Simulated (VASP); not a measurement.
# How long does HSE06 take for ThTe2?

The system is a crystal of composition ThTe2. A run at the HSE06 level (3 atoms, 4×4×4 k mesh) took 28 min in VASP, with 1 MPI rank on an AMD EPYC 9R45 (Zen 5).

Cell: 3 atoms, space group Fm-3m, edges of 5.336 Å, angles of 60°, 35.82 Å³ per atom. Single points with fields on a grid, computed with VASP 6.6.1. Settings: a 6×6×6 k mesh; no spin polarisation.

| Method | Basis | Gap (eV) | Pressure (GPa) | Wall time | Hardware |
| --- | --- | --- | --- | --- | --- |
| PBE | PAW (Te, Th), 500 eV | 0.83 | 0.0 | 23 s | 1 MPI rank, Intel Xeon 6975P-C (Granite Rapids) |
| r²SCAN | PAW (Te, Th), 800 eV | 1.17 | 0.0 | 3.7 min | 1 MPI rank, Intel Xeon |

No ratio is drawn from the two times, since the runs differ in hardware and settings. The time of r²SCAN includes a first step with PBE, which took 58 s.

Another cell: 3 atoms, space group Fm-3m, edges of 5.313 Å, angles of 60°, 35.35 Å³ per atom. Single point with fields on a grid, computed with VASP 6.6.1. Settings: plane waves to 520 eV with PAW (Te, Th); a 4×4×4 k mesh; no spin polarisation. HSE06 took 28 min with 1 MPI rank on an AMD EPYC 9R45 (Zen 5). Result: gap 1.21 eV, pressure −0.1 GPa.

The time of HSE06 includes a first step with PBE, which took 17 s.

Each step of the HSE06 run was launched with `mpirun -np 1 vasp_std > vasp.out`.

Times are wall-clock times, each measured once on a shared host, where other jobs can slow it. Gaps are read on the k mesh, which can miss the band edges. Results belong to these settings; their convergence is not shown here.
